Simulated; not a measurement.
# What PBEsol and HSE06 cost for GaAlN2

The system is a periodic cell of composition GaAlN2. A run at the HSE06 level (128 atoms, 1×1×1 k mesh) needed 52 s, on one NVIDIA GB300 GPU and 8 threads of an Arm Neoverse V2. Every run below took under a minute.

Cell: 128 atoms, space group P1, edges of 12.551 Å, angles of 60°, 10.92 Å³ per atom. Single point with forces, populations and analysis of states, run with an electronic-structure code. Settings: plane waves to 420 eV with PAW; a 1×1×1 k mesh; no spin polarisation. HSE06 took 52 s on one NVIDIA GB300 GPU and 8 threads of an Arm Neoverse V2. Result: gap 4.13 eV, largest force 0.108 eV/Å.

Starting cell: 128 atoms, space group P1, edges of 12.552 Å, angles of 60°, 10.93 Å³ per atom. Relaxation of the atoms and part of the cell, computed with an electronic-structure code. Further output: populations. Settings: plane waves to 420 eV with PAW; a 1×1×1 shifted k mesh; no spin polarisation. PBEsol took 7.9 s on one NVIDIA GB300 GPU and 8 threads of an Arm Neoverse V2. Result: relaxed volume 10.92 Å³/atom, gap 3.76 eV.

The HSE06 run was launched with `dft run in.yaml --threads 8 --pin off --max-ram 118750MiB --runs-dir r --events-out ev --progress --plain --backend cuda --devices 0,`.

Times are wall-clock times, each measured once on a shared host, where other jobs can slow it. Other jobs may have used the GPU too. The program was a development build of December 2026, and later builds may differ in speed. Gaps are read on the k mesh, which can miss the band edges. Results belong to these settings; their convergence is not shown here.
